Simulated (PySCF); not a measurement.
C15H15N3O at 3 levels of theory: results, times and hardware

C15H15N3O (SMILES Cc1nc(-c2ccccc2)oc1N1CCCC1C#N) has 34 atoms, and is taken here as neutral and with spin multiplicity 1. An NMR calculation at the B3LYP/pcSseg-1 level (398 basis functions) needed 5.6 min in PySCF, on 1 thread of an Intel Xeon Platinum 8259CL (Cascade Lake).

Neighbour distances: C–O 1.35 to 1.37 Å, C–N 1.14 to 1.45 Å, C–C 1.38 to 1.54 Å, C–H 1.08 to 1.10 Å. NMR calculations, computed with PySCF 2.14.0 (with in-house routines). Settings: pcSseg-1 (398 functions); density fitting. Each one ran with 1 thread of an Intel Xeon Platinum 8259CL (Cascade Lake).

Method  Mean C shielding (ppm)  Mean H shielding (ppm)  HOMO–LUMO gap (eV)  Wall time  Notes
PBE     81.8                    27.09                   2.75                15 min
B3LYP   79.2                    27.31                   4.07                5.6 min
PBE0    84.9                    27.14                   4.40                14 min     also fields on a grid

No ratio to PBE is drawn for B3LYP or PBE0, because of different settings or possibly different loads on the hosts. A busy host probably lengthened the runs of PBE and PBE0.

Each time is the wall time of a single run on a host shared with other jobs, which makes it rough. Results belong to these settings; their convergence is not shown here.
